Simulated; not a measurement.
# C32H20ClN4Rh: results and run times by method

C32H20ClN4Rh has 58 atoms, and is taken here with a charge of −1 and with spin multiplicity 2. A run at the PBE0-D4/def2-TZVP level (1313 basis functions) finished in 90 s, on one NVIDIA H100 GPU and 4 threads of an AMD EPYC 7R13 (Zen 3).

Neighbour distances include: Rh–Cl 2.28 Å, Rh–N 2.04 Å, C–N 1.38 Å, C–C 1.37 to 1.50 Å. Single points, computed with an electronic-structure code. Settings: def2-TZVP (1313 functions); unrestricted; no search from other starts; density fitting; core potential. Each one ran with one NVIDIA H100 GPU and 4 threads of an AMD EPYC 7R13 (Zen 3).

| Method | Energy (hartree) | Wall time | Notes |
| --- | --- | --- | --- |
| PBE-D4 | −2020.13143 | 37 s | started from an earlier run |
| r²SCAN-D4 | −2021.22949 | 57 s | started from an earlier run |
| PBE0-D4 | −2020.18167 | 90 s |  |

No ratio to PBE-D4 is drawn for r²SCAN-D4 or PBE0-D4, because of different settings or a start from an earlier run. The highest filled level lies above zero in at least one run, where the extra charge is then held only by the finite basis.

The PBE0-D4 run was launched with `dft run in.yaml --threads 4 --pin off --events-out ev --progress --plain --max-ram 46080MiB --backend cuda --devices 0, --max-vram 37GiB`.

Times are wall-clock times, each measured once on a shared host, where other jobs can slow it. Other jobs may have used the GPU too. The times of the program are those of a development build of December 2026. Results belong to these settings; their convergence is not shown here.
